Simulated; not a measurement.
# How long does r²SCAN take for Sn2Ge61P?

The system is a supercell of composition Sn2Ge61P. A relaxation of the atoms and part of the cell at the r²SCAN level (64 atoms, 2×2×2 k mesh) took 8.3 min, on 8 threads of an Intel Xeon 6975P-C (Granite Rapids). Every run below took under ten minutes.

Starting cell: 64 atoms, edges of 11.351 Å, angles of 90°, 22.85 Å³ per atom. Relaxations of the atoms and part of the cell, computed with an electronic-structure code. Settings: a 2×2×2 k mesh; no spin polarisation. Each run used 8 threads of an Intel Xeon 6975P-C (Granite Rapids).

| Method | Basis | Relaxed volume (Å³/atom) | Gap (eV) | Wall time |
| --- | --- | --- | --- | --- |
| PBEsol | PAW, 420 eV | 23.24 | none | 5.0 min |
| r²SCAN | PAW, 500 eV | 23.09 | none | 8.3 min |

No ratio is drawn from the two times, since the runs differ in settings.

The r²SCAN run was launched with `dft run input.yaml --threads 8 --pin off --max-ram 24576MiB --backend cpu --events-out ev --progress --plain --runs-dir out`.

Each time is the wall time of a single run on a shared host, where other jobs can slow it. The program was a development build of December 2026, and later builds may differ in speed. Results belong to these settings; their convergence is not shown here.
